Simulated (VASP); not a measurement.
# How long does HSE06 take for YN?

The system is a periodic cell of composition YN. A run at the HSE06 level (64 atoms, 1×1×1 k mesh) finished in 20 min in VASP, on one NVIDIA H100 GPU and 4 MPI ranks on an AMD EPYC 7R13 (Zen 3).

Cell: 64 atoms, space group Fm-3m, edges of 9.713 Å, angles of 90°, 14.32 Å³ per atom. Single points, computed with VASP 6.6.1. Settings: a 1×1×1 k mesh; no spin polarisation.

| Method | Basis | Gap (eV) | Pressure (GPa) | Wall time | Hardware | Notes |
| --- | --- | --- | --- | --- | --- | --- |
| r²SCAN | PAW (N, Y_sv), 660 eV | – | 7.4 | 16 min | 1 × NVIDIA H100 + 1 MPI rank, AMD EPYC 7R13 (Zen 3) |  |
| HSE06 | PAW (N, Y_sv), 520 eV | 1.00 | 5.1 | 20 min | 1 × NVIDIA H100 + 4 MPI ranks, AMD EPYC 7R13 (Zen 3) | PRECFOCK = Fast |

No ratio is drawn from the two times, since the runs differ in hardware and settings. The times of r²SCAN and HSE06 include a first step with PBE, which took 6.8 min and 4.5 min. A busy host probably lengthened the runs of r²SCAN and HSE06.

Each step of the HSE06 run was launched with `mpirun -np 4 vasp_gam > vasp.out`.

Each time is the wall time of a single run on a host shared with other jobs, which makes it rough. Other jobs may have used the GPU too. Gaps are read on the k mesh, which can miss the band edges. Results belong to these settings; their convergence is not shown here.
